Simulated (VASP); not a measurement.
# The cost of calculations on AmS2

The system is a crystal of composition AmS2. A run at the r²SCAN level (6 atoms, 6×6×8 k mesh) finished in 32 min in VASP, with 4 MPI ranks on an Intel Xeon Platinum 8375C (Ice Lake).

Cell: 6 atoms, space group P4_2/mnm, edges of 6.362, 6.362 and 4.090 Å, angles of 90°, 27.59 Å³ per atom. Single point with forces, stress and populations, computed with VASP 6.6.1. Settings: plane waves to 500 eV with PAW (Am, S); a 4×4×6 k mesh; spin-polarised. LDA+U (U = 6 eV on Am) took 8.8 min with 1 MPI rank on an Intel Xeon Platinum 8375C (Ice Lake). Result: no gap, pressure −2.0 GPa, largest force 0.058 eV/Å, net moment 10.06 μB.

Another cell: 6 atoms, space group P4_2/mnm, edges of 6.382, 6.382 and 4.162 Å, angles of 90°, 28.25 Å³ per atom. Single point with forces, stress and populations, computed with VASP 6.6.1. Settings: plane waves to 800 eV with PAW (Am, S); a 6×6×8 k mesh; spin-polarised. r²SCAN took 32 min with 4 MPI ranks on an Intel Xeon Platinum 8375C (Ice Lake). Result: no gap, pressure −2.3 GPa, largest force 0.021 eV/Å, net moment 10.00 μB.

The time of r²SCAN includes a first step with PBE, which took 7.1 min.

Each step of the r²SCAN run was launched with `mpirun -np 4 vasp_std > vasp.out`.

Times are wall-clock times, each measured once on a host shared with other jobs, which makes it rough. Some runs may not have reached the lowest state. The results hold for the settings shown, and need not be converged.
